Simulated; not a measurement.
# AlSi2NH6Cl2: results and run times by method

AlSi2NH6Cl2 has 12 atoms, and is taken here as neutral and with spin multiplicity 1. A run at the r²SCAN-D4/def2-SVP level (134 basis functions) finished in 4.2 s, on 2 threads of an Arm Neoverse V2. Every run below took under ten seconds.

Neighbour distances include: Si–Cl 1.99 to 2.16 Å, Al–Cl 2.23 Å, Al–Si 2.79 Å, Si–N 1.69 to 1.75 Å. Single points, run with an electronic-structure code. Hardware for each run: 2 threads of an Arm Neoverse V2.
- r²SCAN-D4 (def2-SVP, 134 functions; no search from other starts): 4.2 s; energy −1799.58275 hartree, HOMO–LUMO gap 5.06 eV
- HF (STO-3G, 56 functions): 0.34 s; energy −1776.80413 hartree

No ratio is drawn from the two times, since the runs differ in settings.

The r²SCAN-D4/def2-SVP run was launched with `dft run input.yaml --threads 2 --pin off --max-ram 6090MiB --events-out events.jsonl --progress --plain --runs-dir runs`.

Times are wall-clock times, each measured once on a shared host, where other jobs can slow it. The program was a development build of December 2026, and later builds may differ in speed. Unless noted, its times include a search for a lower state from other starts. The results hold for the settings shown, and need not be converged.
